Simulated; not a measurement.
# The cost of calculations on Sn5H7

Sn5H7 has 12 atoms, and is taken here as neutral and with spin multiplicity 2. A run at the B3LYP-D4/def2-TZVP level (292 basis functions) finished in 23 s, on 4 threads of an Arm Neoverse V2, building on an earlier run.

Neighbour distances: Sn–Sn 2.77 to 3.22 Å, Sn–H 1.72 to 2.02 Å. Single points, run with an electronic-structure code. Settings: def2-TZVP (292 functions); unrestricted; no search from other starts; core potential. Each one ran with 4 threads of an Arm Neoverse V2.

| Method | Energy (hartree) | Wall time | Notes |
| --- | --- | --- | --- |
| PBE-D4 | −1075.72812 | 10 s | started from an earlier run |
| B3LYP-D4 | −1076.12716 | 23 s | started from an earlier run |
| PBE0-D4 | −1075.76619 | 29 s |  |

No ratio to PBE-D4 is drawn for B3LYP-D4 or PBE0-D4, because of different settings or a start from an earlier run.

The B3LYP-D4 run was launched with `dft run in.yaml --threads 4 --pin off --events-out ev --progress --plain --max-ram 4787MiB`.

Times are wall-clock times, each measured once on a host shared with other jobs, which makes it rough. The program was a development build of December 2026, and later builds may differ in speed. The results hold for the settings shown, and need not be converged.
